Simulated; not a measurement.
The cost of calculations on C4H8Cl

C4H8Cl (SMILES CCC1C[Cl+]1) has 13 atoms, and is taken here with a charge of +1 and with spin multiplicity 1. A run at the r²SCAN-D4/def2-SVP level (114 basis functions) needed 3.9 s, on 2 threads of an Arm Neoverse N1. Every run below took under ten seconds.

Neighbour distances: C–Cl 1.80 to 1.88 Å, C–C 1.47 to 1.53 Å, C–H 1.09 to 1.10 Å. Single points, run with an electronic-structure code. Each one ran with 2 threads of an Arm Neoverse N1.

Method     Basis                     Energy (hartree)  Wall time  Notes
r²SCAN-D4  def2-SVP (114 functions)  −616.72048        3.9 s      no search from other starts
HF         STO-3G (37 functions)     −608.58536        0.28 s

No ratio is drawn from the two times, since the runs differ in settings.

The r²SCAN-D4/def2-SVP run was launched with:
    dft run input.yaml --threads 2 --pin off --max-ram 4350MiB --events-out events.jsonl --progress --plain --runs-dir runs

Times are wall-clock times, each measured once on a host shared with other jobs, which makes it rough. The program was a development build of December 2026, and later builds may differ in speed. Unless noted, its times include a search for a lower state from other starts. The results hold for the settings shown, and need not be converged.
